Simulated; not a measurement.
What PBE and r²SCAN cost for TbO

The system is a crystal of composition TbO. A run at the r²SCAN level (4 atoms, 9×9×9 k mesh) needed 27 s, on 4 threads of an Arm Neoverse N1.

Cell: 2 atoms, space group R-3m, edges of 4.029 Å, angles of 34.3°, 9.25 Å³ per atom. Single points with forces, stress and populations, run with an electronic-structure code. Settings: plane waves to 420 eV with PAW; a 9×9×9 k mesh.

Method  Gap (eV)  Pressure (GPa)  Net moment (μB)  Wall time  Hardware                                                Notes
LDA     none      71.5            –                1.4 s      2 threads, Intel Xeon Platinum 8488C (Sapphire Rapids)  no spin polarisation
PBE     none      126.4           5.70             5.7 s      2 threads, AMD EPYC 9R14 (Zen 4)                        spin-polarised; also fields on a grid

No cost ratio is given, since the runs differ in hardware and settings.

Another cell: 4 atoms, space group R-3m, edges of 7.700, 7.700 and 8.058 Å, angles of 17.1°, 17.1° and 17.7°, 9.25 Å³ per atom. Single point with forces, stress and populations, run with an electronic-structure code. Settings: plane waves to 500 eV with PAW; a 9×9×9 k mesh; spin-polarised. r²SCAN took 27 s on 4 threads of an Arm Neoverse N1. Result: no gap, pressure 126.2 GPa.

The r²SCAN run was launched with:
    dft run input.yaml --threads 4 --pin off --max-ram 6144MiB --backend cpu --events-out ev --progress --plain --runs-dir out

Times are wall-clock times, each measured once on a shared host, where other jobs can slow it. The times of the program are those of a development build of December 2026. With spin, its times can include a search for a lower state. Some runs may not have reached the lowest state. The results hold for the settings shown, and need not be converged.
